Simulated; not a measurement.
# The cost of calculations on AlSi63C64

The system is a supercell of composition AlSi63C64 with a charge of −1 per cell. A run at the HSE06 level (128 atoms, 1×1×1 shifted k mesh) finished in 27 s, on one NVIDIA GB200 GPU and 8 threads of an Arm Neoverse V2. Every run below took under a minute.

Cell: 128 atoms, edges of 12.323 Å, angles of 60°, 10.34 Å³ per atom. Single point with forces, populations and analysis of states, run with an electronic-structure code. Settings: plane waves to 420 eV with PAW; a 1×1×1 shifted k mesh; no spin polarisation; symmetry off. HSE06 took 27 s on one NVIDIA GB200 GPU and 8 threads of an Arm Neoverse V2. Result: gap 2.53 eV, largest force 0.029 eV/Å.

Starting cell: 128 atoms, edges of 12.323 Å, angles of 60°, 10.34 Å³ per atom. Its atoms' positions may differ from those above. Relaxation of the atoms, run with an electronic-structure code. Further output: populations. Settings: plane waves to 420 eV with PAW; a 1×1×1 shifted k mesh; no spin polarisation; symmetry off. PBEsol took 5.8 s on one NVIDIA GB200 GPU and 8 threads of an Arm Neoverse V2. Result: gap 1.49 eV.

The HSE06 run was launched with `dft run in.yaml --threads 8 --pin off --max-ram 118750MiB --runs-dir r --events-out ev --progress --plain --backend cuda --devices 0, --max-vram 170GiB`.

Each time is the wall time of a single run on a shared host, where other jobs can slow it. Other jobs may have used the GPU too. The program was a development build of December 2026, and later builds may differ in speed. Gaps lie between the cell's highest filled and lowest empty level on the k mesh. The results hold for the settings shown, and need not be converged.
